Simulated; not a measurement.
# BSnHOCl at 2 levels of theory: results, times and hardware

BSnHOCl (SMILES [BH][O][Sn][Cl]) has 5 atoms, and is taken here as neutral and with spin multiplicity 2. A run at the r²SCAN-D4/def2-SVP level (77 basis functions) took 5.7 s, on 1 thread of an AMD EPYC (Zen 3). Every run below took under ten seconds.

Neighbour distances: Sn–Cl 2.39 Å, Sn–O 2.39 Å, B–O 1.20 Å, B–H 1.14 Å. Single points, computed with an electronic-structure code. Settings: unrestricted. Each one ran with 1 thread of an AMD EPYC (Zen 3).

| Method | Basis | Energy (hartree) | Wall time | Notes |
| --- | --- | --- | --- | --- |
| r²SCAN-D4 | def2-SVP (77 functions) | −775.02038 | 5.7 s | no search from other starts; core potential |
| HF | STO-3G (47 functions) | −6516.74668 | 3.9 s |  |

No cost ratio is given, since the runs differ in settings.

The r²SCAN-D4/def2-SVP run was launched with `dft run input.yaml --threads 1 --pin off --max-ram 2610MiB --events-out events.jsonl --progress --plain --runs-dir runs`.

Each time is the wall time of a single run on a shared host, where other jobs can slow it. The times of the program are those of a development build of December 2026. Unless noted, its times include a search for a lower state from other starts. Results belong to these settings; their convergence is not shown here.
